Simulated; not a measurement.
# The cost of calculations on COS2Te

COS2Te (SMILES S=c1o[te]s1) has 5 atoms, and is taken here as neutral and with spin multiplicity 1. A run at the r²SCAN-D4/def2-SVP level (90 basis functions) finished in 3.3 s, on 1 thread of an Arm Neoverse V1. Every run below took under ten seconds.

Neighbour distances: Te–S 2.42 Å, Te–O 2.07 Å, C–S 1.61 to 1.77 Å, C–O 1.31 Å. Single points, run with an electronic-structure code. Each run used 1 thread of an Arm Neoverse V1.
- r²SCAN-D4 (def2-SVP, 90 functions; no search from other starts; core potential): 3.3 s; energy −1177.37127 hartree
- HF (STO-3G, 55 functions): 1.1 s; energy −7444.68965 hartree

No ratio is drawn from the two times, since the runs differ in settings.

The r²SCAN-D4/def2-SVP run was launched with `dft run input.yaml --threads 1 --pin off --max-ram 2610MiB --events-out events.jsonl --progress --plain --runs-dir runs`.

Each time is the wall time of a single run on a shared host, where other jobs can slow it. The times of the program are those of a development build of December 2026. Unless noted, its times include a search for a lower state from other starts. Results belong to these settings; their convergence is not shown here.
